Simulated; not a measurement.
# Mg2Cd3Te5 at 3 levels of theory: results, times and hardware

The system is a crystal of composition Mg2Cd3Te5. A run at the r²SCAN level (10 atoms, 8×8×8 k mesh) took 2.8 min, on 4 threads of an AMD EPYC 9R45 (Zen 5). Every run below took under ten minutes.

Cell: 10 atoms, space group I-4m2, edges of 16.716 Å, angles of 164°, 164° and 22.7°, 35.52 Å³ per atom. Single points with forces and stress, computed with an electronic-structure code. Settings: no spin polarisation.

| Method | Basis | k mesh | Gap (eV) | Pressure (GPa) | Largest force (eV/Å) | Wall time | Hardware | Notes |
| --- | --- | --- | --- | --- | --- | --- | --- | --- |
| LDA | PAW, 420 eV | 8×8×8 | 0.96 | −3.0 | 0.181 | 6.9 min | 4 threads, Arm Neoverse V1 | also bands on a path, DOS, Bader charges, populations and fields on a grid |
| PBE | PAW, 420 eV | 6×6×6 | 1.20 | 0.0 | 0.004 | 5.8 s | 4 threads, AMD EPYC 9R45 (Zen 5) |  |
| r²SCAN | PAW, 500 eV | 8×8×8 | 1.72 | −0.9 | 0.029 | 2.8 min | 4 threads, AMD EPYC 9R45 (Zen 5) | also bands on a path, DOS, Bader charges, populations and fields on a grid |

No ratio to PBE is drawn for r²SCAN, since the runs differ in settings.

The r²SCAN run was launched with `dft run input.yaml --threads 4 --pin off --max-ram 8192MiB --backend cpu --events-out ev --progress --plain --runs-dir out`.

Times are wall-clock times, each measured once on a shared host, where other jobs can slow it. The program was a development build of December 2026, and later builds may differ in speed. Gaps are read on the k mesh, which can miss the band edges. The results hold for the settings shown, and need not be converged.
